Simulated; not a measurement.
# Timings for C2HO: PBE, CCSD(T) and more

C2HO has 4 atoms, and is taken here with a charge of +1 and with spin multiplicity 1. A run at the CCSD(T)/def2-TZVPP level (107 basis functions) took 2.2 s, on 2 threads of an Arm Neoverse V1. Every run below took under ten seconds.

Neighbour distances: C–O 1.39 Å, C–C 1.57 Å, O–H 1.00 Å. Single points, computed with an electronic-structure code. Settings: def2-TZVPP (107 functions). Hardware for each run: 2 threads of an Arm Neoverse V1.

| Method | Energy (hartree) | Correlation energy (hartree) | HOMO–LUMO gap (eV) | Wall time | Notes |
| --- | --- | --- | --- | --- | --- |
| PBE-D4 | −151.26331 | – | – | 1.2 s |  |
| r²SCAN-D4 | −151.34767 | – | – | 1.2 s |  |
| B3LYP-D4 | −151.43643 | – | – | 0.80 s |  |
| PBE0-D4 | −151.25939 | – | 4.28 | 0.70 s |  |
| ωB97M-V | −151.40170 | – | – | 2.1 s |  |
| CCSD(T) | −151.14967 | −0.52083 | – | 2.2 s | 3 frozen orbitals |

With matching settings and hardware, r²SCAN-D4 took about as long as PBE-D4, ωB97M-V about 1.7 times as long and CCSD(T) about 1.8 times as long. No ratio to PBE-D4 is drawn for B3LYP-D4 or PBE0-D4, because of a very short run.

The CCSD(T) run was launched with `dft run in.yaml --threads 2 --pin off --events-out ev --progress --plain --max-ram 4352MiB`.

Each time is the wall time of a single run on a host shared with other jobs, which makes it rough. The program was a development build of December 2026, and later builds may differ in speed. Unless noted, its times include a search for a lower state from other starts. Results belong to these settings; their convergence is not shown here.
